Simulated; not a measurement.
# Ta23RuO60 at 3 levels of theory: results, times and hardware

The system is a supercell of composition Ta23RuO60 with a charge of −1 per cell. A run at the HSE06 level (84 atoms, 1×1×1 k mesh) needed 82 s, on one NVIDIA H100 GPU and 4 threads of an AMD EPYC 7R13 (Zen 3), building on an earlier run. Every run below took under five minutes.

Cell: 84 atoms, edges of 13.272, 13.272 and 10.709 Å, angles of 90°, 90° and 50.9°, 17.42 Å³ per atom. Single points with forces, run with an electronic-structure code. Settings: a 1×1×1 k mesh; spin-polarised; total moment held. Hardware for each run: one NVIDIA H100 GPU and 4 threads of an AMD EPYC 7R13 (Zen 3).

| Method | Basis | Gap (eV) | Largest force (eV/Å) | Net moment (μB) | Wall time | Notes |
| --- | --- | --- | --- | --- | --- | --- |
| PBEsol | PAW (an earlier set), 420 eV | 0.23 | 0.026 | 4.00 | 10 s | started from an earlier run |
| r²SCAN | PAW (an earlier set), 500 eV | 1.00 | 0.378 | 4.00 | 11 s |  |
| HSE06 | PAW (an earlier set), 420 eV | 2.28 | 0.533 | 4.00 | 82 s | started from an earlier run; also populations, field gradients and analysis of states |

No ratio to PBEsol is drawn for r²SCAN or HSE06, since the runs differ in settings. From PBEsol to HSE06 the gap goes from 0.23 to 2.28 eV.

Each time is the wall time of a single run on a host shared with other jobs, which makes it rough. Other jobs may have used the GPU too. The program was a development build of December 2026, and later builds may differ in speed. With spin, its times can include a search for a lower state. Gaps lie between the cell's highest filled and lowest empty level on the k mesh. The results hold for the settings shown, and need not be converged.
